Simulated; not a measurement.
# What PBE and r²SCAN cost for TaBi2O2

The system is a crystal of composition TaBi2O2. A run at the r²SCAN level (5 atoms, 8×8×4 k mesh) needed 1.7 min, on 1 thread of an Intel Xeon at 2.5 GHz (Skylake/Cascade Lake). Every run below took under five minutes.

Cell: 5 atoms, space group C2, edges of 3.852, 3.852 and 8.254 Å, angles of 79.9°, 79.9° and 90.1°, 23.73 Å³ per atom. Single points with forces and stress, computed with an electronic-structure code. Settings: an 8×8×4 k mesh; no spin polarisation. Hardware for each run: 1 thread of an Intel Xeon at 2.5 GHz (Skylake/Cascade Lake).
- PBE (plane waves to 420 eV with PAW; also bands on a path, DOS, Bader charges, populations and fields on a grid): 4.6 min; no gap, pressure 0.0 GPa, largest force 0.003 eV/Å
- r²SCAN (plane waves to 500 eV with PAW): 1.7 min; no gap, pressure −2.2 GPa, largest force 0.125 eV/Å

No cost ratio is given, since the runs differ in settings.

The r²SCAN run was launched with `dft run input.yaml --threads 1 --pin off --max-ram 2560MiB --backend cpu --events-out ev --progress --plain --runs-dir out`.

Times are wall-clock times, each measured once on a host shared with other jobs, which makes it rough. The times of the program are those of a development build of December 2026. Results belong to these settings; their convergence is not shown here.
